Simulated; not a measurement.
# LaNiSb at 2 levels of theory: results, times and hardware

The system is a crystal of composition LaNiSb. A relaxation of cell and atoms at the r²SCAN level (6 atoms, 12×12×6 k mesh) finished in 6.1 min, on 1 thread of an Arm Neoverse V1.

Starting cell: 6 atoms, space group P6_3/mmc, edges of 4.400, 4.400 and 8.510 Å, angles of 90°, 90° and 120°, 23.78 Å³ per atom. Relaxations of cell and atoms, run with an electronic-structure code. Settings: a 12×12×6 k mesh; no spin polarisation.

| Method | Basis | Relaxed volume (Å³/atom) | Gap (eV) | Wall time | Hardware |
| --- | --- | --- | --- | --- | --- |
| PBE | PAW, 420 eV | 23.99 | none | 2.7 min | 1 thread, Intel Xeon Platinum 8259CL (Cascade Lake) |
| r²SCAN | PAW, 500 eV | 23.82 | none | 6.1 min | 1 thread, Arm Neoverse V1 |

No cost ratio is given, since the runs differ in hardware and settings.

The r²SCAN run was launched with `dft run input.yaml --threads 1 --pin off --max-ram 2560MiB --backend cpu --events-out ev --progress --plain --runs-dir out`.

Each time is the wall time of a single run on a shared host, where other jobs can slow it. The times of the program are those of a development build of December 2026. The results hold for the settings shown, and need not be converged.
